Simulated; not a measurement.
# What PBEsol and r²SCAN cost for Ba8ZrTi7O24

The system is a supercell of composition Ba8ZrTi7O24. A run at the r²SCAN level (40 atoms, 1×1×1 shifted k mesh) finished in 7.1 s, on 8 threads of an Intel Xeon 6975P-C (Granite Rapids). Every run below took under a minute.

Starting cell: 40 atoms, edges of 7.940 Å, angles of 90°, 12.52 Å³ per atom. Relaxation of the atoms, run with an electronic-structure code. Further output: populations. Settings: plane waves to 420 eV with PAW; a 1×1×1 shifted k mesh; no spin polarisation; symmetry off. PBEsol took 25 s on 8 threads of an Intel Xeon 6975P-C (Granite Rapids). Result: gap 2.81 eV.

Cell: 40 atoms, edges of 7.940 Å, angles of 90°, 12.52 Å³ per atom. Its atoms' positions may differ from those above. Single point with forces, populations and analysis of states, run with an electronic-structure code. Settings: plane waves to 500 eV with PAW; a 1×1×1 shifted k mesh; no spin polarisation; symmetry off. r²SCAN took 7.1 s on 8 threads of an Intel Xeon 6975P-C (Granite Rapids). Result: gap 3.20 eV, largest force 0.061 eV/Å.

The r²SCAN run was launched with `dft run in.yaml --threads 8 --pin off --max-ram 13300MiB --runs-dir r --events-out ev --progress --plain`.

Each time is the wall time of a single run on a host shared with other jobs, which makes it rough. The program was a development build of December 2026, and later builds may differ in speed. Gaps lie between the cell's highest filled and lowest empty level on the k mesh. The 1×1×1 mesh is coarse, and a denser one would cost more. The results hold for the settings shown, and need not be converged.
